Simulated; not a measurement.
# What PBE and CCSD(T) cost for Si2N2H8S

Si2N2H8S (SMILES N[SiH2]S[SiH2]N) has 13 atoms, and is taken here as neutral and with spin multiplicity 1. A run at the CCSD(T)/def2-TZVPP level (300 basis functions) needed 7.0 s, on one NVIDIA H100 GPU and 2 threads of an AMD EPYC 7R13 (Zen 3). Every run below took under ten seconds.

Neighbour distances: Si–S 2.12 to 2.16 Å, Si–N 1.71 to 1.73 Å, Si–H 1.48 to 1.49 Å, N–H 1.01 Å. Single points, run with an electronic-structure code. Each run used one NVIDIA H100 GPU and 2 threads of an AMD EPYC 7R13 (Zen 3).

| Method | Basis | Energy (hartree) | Correlation energy (hartree) | HOMO–LUMO gap (eV) | Dipole (D) | Wall time | Notes |
| --- | --- | --- | --- | --- | --- | --- | --- |
| PBE-D4 | def2-TZVPP (300 functions) | −1091.09189 | – | 5.41 | 2.93 | 3.6 s | also forces |
| r²SCAN-D4 | def2-TZVPP (300 functions) | −1091.55888 | – | 6.19 | 2.98 | 3.2 s | also forces |
| PBE0-D4 | def2-TZVPP (300 functions) | −1091.19370 | – | 7.49 | – | 3.0 s |  |
| ωB97M-V | def2-TZVPP (300 functions) | −1091.58166 | – | 11.19 | 2.92 | 4.4 s | also forces |
| ωB97X-V | def2-TZVPP (300 functions) | −1091.51162 | – | 11.74 | – | 4.0 s |  |
| B2PLYP | def2-TZVPP (300 functions) | −1091.23791 | – | – | – | 5.5 s | 17 frozen orbitals |
| MP2 | def2-QZVPP (564 functions) | −1090.12351 | −0.92538 | – | – | 6.0 s | 17 frozen orbitals |
| CCSD(T) | def2-TZVPP (300 functions) | −1090.11708 | −0.95420 | – | – | 7.0 s | 17 frozen orbitals |

No ratio to PBE-D4/def2-TZVPP is drawn for the higher levels, because of different settings or a GPU on a shared host.

The CCSD(T)/def2-TZVPP run was launched with `dft run in.yaml --threads 2 --pin off --events-out ev --progress --plain --max-ram 32768MiB --backend cuda --devices 0, --max-vram 18GiB`.

Times are wall-clock times, each measured once on a shared host, where other jobs can slow it. Other jobs may have used the GPU too. The times of the program are those of a development build of December 2026. Unless noted, its times include a search for a lower state from other starts. Results belong to these settings; their convergence is not shown here.
